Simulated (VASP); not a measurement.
# How long does r²SCAN take for MnCoO4?

The system is a crystal of composition MnCoO4. A run at the r²SCAN level (6 atoms, 4×4×6 k mesh) needed 13 min in VASP, with 1 MPI rank on an Intel Xeon (Emerald Rapids).

Cell: 6 atoms, space group Cmmm, edges of 4.355, 4.355 and 2.917 Å, angles of 90°, 90° and 90.5°, 9.22 Å³ per atom. Single points with forces and stress, computed with VASP 6.6.1.
- LDA (plane waves to 520 eV with PAW (Co, Mn_pv, O); 6×6×10 mesh; spin-polarised; also populations): 3.2 min with 1 MPI rank on an Intel Xeon Platinum 8375C (Ice Lake); no gap, pressure −21.9 GPa, largest force 0.991 eV/Å, net moment 1.54 μB
- PBE+U (plane waves to 600 eV with PAW (Co, Mn_pv, O); 8×8×12 mesh; U = 4 eV on Co, 4 eV on Mn; no spin polarisation): 3.1 min with 1 MPI rank on an Intel Xeon Platinum 8559C (Emerald Rapids); no gap, pressure −7.4 GPa, largest force 1.728 eV/Å
- r²SCAN (plane waves to 660 eV with PAW (Co, Mn_pv, O); 4×4×6 mesh; spin-polarised; also populations): 13 min with 1 MPI rank on an Intel Xeon (Emerald Rapids); no gap, pressure −9.8 GPa, largest force 0.916 eV/Å, net moment 2.00 μB

No ratio to PBE+U is drawn for r²SCAN, since the runs differ in hardware and settings. The forces show that the atoms are well away from equilibrium. The time of r²SCAN includes a first step with PBE, which took 3.0 min. A busy host probably lengthened the run of r²SCAN.

Each step of the r²SCAN run was launched with `mpirun -np 1 vasp_std > vasp.out`.

Each time is the wall time of a single run on a host shared with other jobs, which makes it rough. Results belong to these settings; their convergence is not shown here.
